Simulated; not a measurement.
C2H2P: results and run times by method

C2H2P (SMILES C#C[PH]) has 5 atoms, and is taken here as neutral and with spin multiplicity 2. A run at the CCSD(T)/def2-TZVP level (111 basis functions) took 25 s, on 1 thread of an Arm Neoverse V2.

Neighbour distances: C–P 1.73 Å, C–C 1.23 Å, P–H 1.43 Å, C–H 1.08 Å. Single points, run with an electronic-structure code. Settings: unrestricted. Each one ran with 1 thread of an Arm Neoverse V2.

Method   Basis                       Energy (hartree)  Correlation energy (hartree)  Dipole (D)  Wall time  Notes
PBE0     def2-TZVPD (135 functions)  −418.47030        –                             0.90        6.3 s      also forces
CCSD(T)  def2-TZVP (111 functions)   −418.05868        −0.46707                      –           25 s       7 frozen orbitals

No cost ratio is given, since the runs differ in settings. ⟨S²⟩ of the unrestricted determinant reaches 0.96, against 0.75 for a pure spin state.

Another geometry was used too. Neighbour distances: C–P 1.73 Å, C–C 1.21 Å, P–H 1.41 Å, C–H 1.05 Å. Single point, computed with an electronic-structure code. Settings: def2-SVP (56 functions); unrestricted; no search from other starts. r²SCAN-D4 took 1.9 s on 1 thread of an Arm Neoverse V2. Result: energy −418.41864 hartree.

The CCSD(T)/def2-TZVP run was launched with:
    dft run input.yaml --threads 1 --pin off --max-ram 2610MiB --events-out events.jsonl --progress --plain --runs-dir runs

Times are wall-clock times, each measured once on a shared host, where other jobs can slow it. The program was a development build of December 2026, and later builds may differ in speed. Unless noted, its times include a search for a lower state from other starts. The results hold for the settings shown, and need not be converged.
